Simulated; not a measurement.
# The cost of calculations on CH4AlNSZn

CH4AlNSZn has 9 atoms, and is taken here as neutral and with spin multiplicity 1. A run at the CCSD(T)/def2-TZVPP level (266 basis functions) took 2.7 min, on 4 threads of an AMD EPYC 7B13 (Zen 3).

Neighbour distances include: Zn–S 2.21 Å, Zn–Al 2.53 Å, Zn–N 1.86 Å, Al–S 2.24 Å. Single points, computed with an electronic-structure code. Each run used 4 threads of an AMD EPYC 7B13 (Zen 3).

| Method | Basis | Energy (hartree) | Correlation energy (hartree) | HOMO–LUMO gap (eV) | Dipole (D) | Wall time | Notes |
| --- | --- | --- | --- | --- | --- | --- | --- |
| LDA | def2-TZVPP (266 functions) | −2509.30635 | – | 1.81 | – | 2.2 s |  |
| BLYP-D4 | def2-TZVPP (266 functions) | −2515.49834 | – | 1.73 | – | 4.2 s |  |
| B97M-V | def2-TZVPP (266 functions) | −2514.91060 | – | 2.06 | – | 10 s |  |
| r²SCAN-D4 | def2-TZVPP (266 functions) | −2515.31746 | – | 2.24 | 2.92 | 7.0 s | also forces |
| HSE06-D4 | def2-TZVPP (266 functions) | −2514.80599 | – | 2.96 | – | 4.9 s |  |
| PBE0-D4 | def2-TZVPP (266 functions) | −2514.82612 | – | 3.72 | – | 4.3 s |  |
| ωB97X-V | def2-TZVPP (266 functions) | −2515.13089 | – | 7.81 | – | 10 s |  |
| PBE-QIDH | def2-TZVPP (266 functions) | −2514.38735 | – | – | – | 8.0 s | 21 frozen orbitals |
| MP2 | def2-QZVPP (474 functions) | −2513.32672 | −1.22148 | – | – | 23 s | 21 frozen orbitals |
| RPA@PBE | def2-TZVPP (266 functions) | −2513.62410 | −1.67282 | – | – | 7.0 s | 21 frozen orbitals |
| CCSD(T) | def2-TZVPP (266 functions) | −2513.20788 | −1.16765 | – | – | 2.7 min | 21 frozen orbitals |

At the same numerical settings on the same kind of machine, PBE-QIDH/def2-TZVPP took about 3.7 times as long as LDA/def2-TZVPP, RPA@PBE/def2-TZVPP about 3.2 times and CCSD(T)/def2-TZVPP about 74 times. No ratio to LDA/def2-TZVPP is drawn for r²SCAN-D4/def2-TZVPP or MP2/def2-QZVPP, since the runs differ in settings.

The CCSD(T)/def2-TZVPP run was launched with `dft run in.yaml --threads 4 --pin off --events-out ev --progress --plain --max-ram 10444MiB`.

Each time is the wall time of a single run on a shared host, where other jobs can slow it. The program was a development build of December 2026, and later builds may differ in speed. Unless noted, its times include a search for a lower state from other starts. Results belong to these settings; their convergence is not shown here.
